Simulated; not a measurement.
# HgI2: results and run times by method

The system is a crystal of composition HgI2. A run at the G₀W₀@HSE06 level (6 atoms, 4×4×2 k mesh) needed 1.9 min, on one NVIDIA H100 GPU and 2 threads of an AMD EPYC 7R13 (Zen 3).

Cell: 6 atoms, space group Cmc2_1, edges of 4.396, 4.396 and 13.943 Å, angles of 90°, 90° and 114.8°, 40.75 Å³ per atom. Single points, run with an electronic-structure code. Settings: no spin polarisation.

| Method | Basis | k mesh | Gap (eV) | Pressure (GPa) | Largest force (eV/Å) | Wall time | Hardware | Notes |
| --- | --- | --- | --- | --- | --- | --- | --- | --- |
| PBE | PAW, 420 eV | 7×7×2 | 2.09 | 1.7 | 0.321 | 2.0 min | 2 threads, Intel Xeon at 2.5 GHz (Skylake/Cascade Lake) | also forces, stress and bands on a path |
| r²SCAN | PAW, 500 eV | 6×6×2 | 2.32 | 0.9 | 0.157 | 28 s | 2 threads, AMD EPYC 7R13 (Zen 3) | also forces, stress and bands on a path |
| HSE06 | PAW, 420 eV | 4×4×2 | 2.97 | 1.0 | 0.048 | 59 s | 1 × NVIDIA H100 + 2 threads, AMD EPYC 7R13 (Zen 3) | also forces, stress and bands on a path |
| PBE0 | PAW, 420 eV | 4×4×2 | 3.67 | 1.0 | 0.043 | 57 s | 1 × NVIDIA H100 + 2 threads, AMD EPYC 7R13 (Zen 3) | also forces, stress and bands on a path |
| PBE0 | PAW, 420 eV | 6×6×2 | 3.67 | 0.9 | 0.044 | 5.0 min | 1 × NVIDIA H100 + 2 threads, AMD EPYC 7R13 (Zen 3) | also forces, stress and bands on a path |
| G₀W₀@HSE06 | PAW, 420 eV | 4×4×2 | 3.87 | – | – | 1.9 min | 1 × NVIDIA H100 + 2 threads, AMD EPYC 7R13 (Zen 3) | 555 empty bands; screening to 100 eV; contour deformation |
| G₀W₀@PBEsol | PAW, 420 eV | 4×4×2 | 3.33 | – | – | 1.7 min | 1 × NVIDIA H100 + 2 threads, AMD EPYC 7R13 (Zen 3) | 1230 empty bands; screening to 170 eV; contour deformation |

No ratio to PBE is drawn for the higher levels, since the runs differ in hardware and settings. The 3.87 eV of G₀W₀@HSE06 is a quasiparticle gap; its starting point has 2.97 eV.

Starting cell: 6 atoms, space group Cmc2_1, edges of 4.396, 4.396 and 13.943 Å, angles of 90°, 90° and 114.8°, 40.75 Å³ per atom. Relaxations of cell and atoms, computed with an electronic-structure code. Settings: an 8×8×2 k mesh; no spin polarisation.

| Method | Basis | Relaxed volume (Å³/atom) | Gap (eV) | Wall time | Hardware |
| --- | --- | --- | --- | --- | --- |
| PBE-D3(BJ) | PAW, 420 eV | 38.65 | 1.70 | 7.8 min | 1 thread, Arm Neoverse V1 |
| r²SCAN | PAW (an earlier set), 500 eV | 43.45 | 2.49 | 13 min | 2 threads, AMD EPYC 7R43 (Zen 3) |

No cost ratio is given, since the runs differ in hardware and settings.

The r²SCAN (relaxation) run was launched with `dft run input.yaml --threads 2 --pin off --max-ram 5632MiB --backend cpu --events-out ev --progress --plain --runs-dir out`.

Each time is the wall time of a single run on a host shared with other jobs, which makes it rough. Other jobs may have used the GPU too. The times of the program are those of a development build of December 2026. Gaps are read on the k mesh, which can miss the band edges. The results hold for the settings shown, and need not be converged.
